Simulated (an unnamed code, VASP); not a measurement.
# Mg3ZnTe4 at 3 levels of theory: results, times and hardware

The system is a crystal of composition Mg3ZnTe4. A run at the HSE06 level (8 atoms, 4×4×4 k mesh) took 91 s in the unnamed code, on one NVIDIA H100 GPU and 2 threads of an AMD EPYC 7R13 (Zen 3).

Cell: 8 atoms, space group Pm-3m, edges of 5.902 Å, angles of 90°, 25.70 Å³ per atom. Single points with forces, stress and bands on a path, run with the unnamed code. Settings: a 4×4×4 k mesh; no spin polarisation.
- PBE (plane waves to 420 eV with PAW): 9.0 s on 2 threads of an AMD EPYC 7R13 (Zen 3); no gap, pressure 0.8 GPa
- r²SCAN (plane waves to 500 eV with PAW): 7.4 s on 2 threads of an AMD EPYC 7R13 (Zen 3); no gap, pressure 0.0 GPa
- HSE06 (plane waves to 420 eV with PAW; also fields on a grid): 91 s on one NVIDIA H100 GPU and 2 threads of an AMD EPYC 7R13 (Zen 3); no gap, pressure −0.4 GPa

No ratio to PBE is drawn for r²SCAN or HSE06, since the runs differ in hardware or settings.

Starting cell: 8 atoms, space group Pm-3m, edges of 5.932 Å, angles of 90°, 26.09 Å³ per atom. Relaxation of cell and atoms, run with VASP 6.6.1. Settings: plane waves to 660 eV with PAW (Mg, Te, Zn); a 4×4×4 k mesh; no spin polarisation; r²SCAN. Result: relaxed volume 25.65 Å³/atom, no gap.

r²SCAN includes a first relaxation with PBE.

Each step of the r²SCAN (VASP) run was launched with `mpirun -np 1 vasp_std > vasp.out`.

Times are wall-clock times, each measured once on a shared host, where other jobs can slow it. Other jobs may have used the GPU too. The unnamed code was a development build of December 2026, and later builds may differ in speed. The results hold for the settings shown, and need not be converged.
